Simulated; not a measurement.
Timings for BP2H3: HF and r²SCAN

BP2H3 (SMILES B[PH]#P) has 6 atoms, and is taken here as neutral and with spin multiplicity 1. A run at the r²SCAN-D4/def2-SVP level (65 basis functions) needed 1.8 s, on 1 thread of an Arm Neoverse V2.

Neighbour distances: P–P 2.00 Å, B–P 1.82 Å, P–H 1.40 Å, B–H 1.17 Å. Single points, run with an electronic-structure code. Each one ran with 1 thread of an Arm Neoverse V2.

Method     Basis                    Energy (hartree)  HOMO–LUMO gap (eV)  Wall time  Notes
r²SCAN-D4  def2-SVP (65 functions)  −708.96598        0.52                1.8 s      no search from other starts
HF         STO-3G (26 functions)    −699.83279        –                   0.14 s

No cost ratio is given, since the runs differ in settings.

The r²SCAN-D4/def2-SVP run was launched with:
    dft run input.yaml --threads 1 --pin off --max-ram 2610MiB --events-out events.jsonl --progress --plain --runs-dir runs

Each time is the wall time of a single run on a host shared with other jobs, which makes it rough. The program was a development build of December 2026, and later builds may differ in speed. Unless noted, its times include a search for a lower state from other starts. The results hold for the settings shown, and need not be converged.
